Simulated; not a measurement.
What PBE and CCSD(T) cost for CH7B6

CH7B6 has 14 atoms, and is taken here with a charge of −1 and with spin multiplicity 1. A run at the CCSD(T)/def2-SVPD level (196 basis functions) took 32 s, on 4 threads of an Intel Xeon at 2.6 GHz, building on an earlier run. Every run below took under a minute.

Neighbour distances: B–C 1.56 to 1.73 Å, B–B 1.66 to 1.83 Å, C–H 1.10 Å, B–H 1.21 to 1.22 Å. Single points, computed with an electronic-structure code. Settings: no search from other starts. Each one ran with 4 threads of an Intel Xeon at 2.6 GHz.

Method        Basis                       Energy (hartree)  Correlation energy (hartree)  HOMO–LUMO gap (eV)  Wall time  Notes
PBE-D4        def2-TZVPD (322 functions)  −191.30769        –                             4.21                4.3 s      started from an earlier run; also forces
revPBE-D4     def2-TZVPD (322 functions)  −191.59531        –                             4.08                3.4 s      started from an earlier run
r²SCAN-D4     def2-TZVPD (322 functions)  −191.47980        –                             5.02                4.9 s      started from an earlier run
HF            STO-3G (42 functions)       −187.69025        –                             17.88               0.20 s
CAM-B3LYP-D4  def2-TZVPD (322 functions)  −191.45595        –                             7.31                6.0 s      started from an earlier run
HSE06-D4      def2-TZVPD (322 functions)  −191.34161        –                             5.06                4.7 s      started from an earlier run
PBE0-D4       def2-TZVPD (322 functions)  −191.35776        –                             5.69                4.3 s      started from an earlier run
MP2           def2-TZVPD (322 functions)  −190.98857        −0.84822                      –                   7.5 s      7 frozen orbitals; started from an earlier run
CCSD(T)       def2-SVPD (196 functions)   −190.78054        −0.82617                      –                   32 s       7 frozen orbitals; started from an earlier run

No ratio to PBE-D4/def2-TZVPD is drawn for the higher levels, since the runs differ in settings.

The CCSD(T)/def2-SVPD run was launched with:
    dft run in.yaml --threads 4 --pin off --events-out ev --progress --plain --max-ram 4787MiB

Times are wall-clock times, each measured once on a shared host, where other jobs can slow it. The program was a development build of December 2026, and later builds may differ in speed. The results hold for the settings shown, and need not be converged.
